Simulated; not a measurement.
# Timings for FeCl4: PBE, B3LYP and more

FeCl4 (SMILES [Cl][Fe-]([Cl])([Cl])[Cl]) has 5 atoms, and is taken here with a charge of −1 and with spin multiplicity 6, which need not be its ground state. A geometry optimisation at the B3LYP-D4/def2-TZVPPD level (271 basis functions) needed 59 s, on 4 threads of an Intel Xeon Platinum 8375C (Ice Lake).

Neighbour distances at the start: Fe–Cl 2.24 Å. Geometry optimisations, computed with an electronic-structure code. Settings: unrestricted.

| Method | Basis | Energy (hartree) | Wall time | Hardware |
| --- | --- | --- | --- | --- |
| PBE-D4 | def2-SVPD (142 functions) | −3103.15673 | 12 s | 4 threads, Arm Neoverse V2 |
| r²SCAN-D4 | def2-TZVPPD (271 functions) | −3104.79286 | 61 s | 4 threads, Intel Xeon Platinum 8375C (Ice Lake) |
| HF | def2-SVPD (142 functions) | −3100.05391 | 23 s | 4 threads, Arm Neoverse V2 |
| B3LYP-D4 | def2-TZVPPD (271 functions) | −3105.01180 | 59 s | 4 threads, Intel Xeon Platinum 8375C (Ice Lake) |
| PBE0-D4 | def2-TZVPPD (271 functions) | −3104.08424 | 73 s | 4 threads, Arm Neoverse V2 |

No ratio to PBE-D4/def2-SVPD is drawn for r²SCAN-D4/def2-TZVPPD, B3LYP-D4/def2-TZVPPD or PBE0-D4/def2-TZVPPD, since the runs differ in hardware or settings.

The B3LYP-D4/def2-TZVPPD run was launched with `dft run input.yaml --threads 4 --pin off --max-ram 10240MiB --backend cpu --events-out ev --progress --plain --runs-dir out`.

Times are wall-clock times, each measured once on a shared host, where other jobs can slow it. The program was a development build of December 2026, and later builds may differ in speed. Unless noted, its times include a search for a lower state from other starts. The results hold for the settings shown, and need not be converged.
